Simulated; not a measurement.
# CH2ClF2Si at 2 levels of theory: results, times and hardware

CH2ClF2Si (SMILES F.F[SiH][C]Cl) has 7 atoms, and is taken here as neutral and with spin multiplicity 2. A run at the r²SCAN-D4/def2-SVP level (88 basis functions) finished in 2.3 s, on 2 threads of an Intel Xeon 6975P-C (Granite Rapids). Every run below took under ten seconds.

Neighbour distances include: C–Cl 1.70 Å, Si–F 1.60 Å, Si–C 1.79 Å, Si–H 1.45 Å. No bond of normal length joins CHClFSi and HF, which come within 1.75 Å. Single points, computed with an electronic-structure code. Settings: unrestricted. Hardware for each run: 2 threads of an Intel Xeon 6975P-C (Granite Rapids).
- r²SCAN-D4 (def2-SVP, 88 functions; no search from other starts): 2.3 s; energy −987.99753 hartree
- HF (STO-3G, 35 functions): 0.56 s; energy −974.61903 hartree

No cost ratio is given, since the runs differ in settings. ⟨S²⟩ of the unrestricted determinant reaches 1.46, against 0.75 for a pure spin state.

The r²SCAN-D4/def2-SVP run was launched with `dft run input.yaml --threads 2 --pin off --max-ram 4350MiB --events-out events.jsonl --progress --plain --runs-dir runs`.

Times are wall-clock times, each measured once on a shared host, where other jobs can slow it. The program was a development build of December 2026, and later builds may differ in speed. Unless noted, its times include a search for a lower state from other starts. Results belong to these settings; their convergence is not shown here.
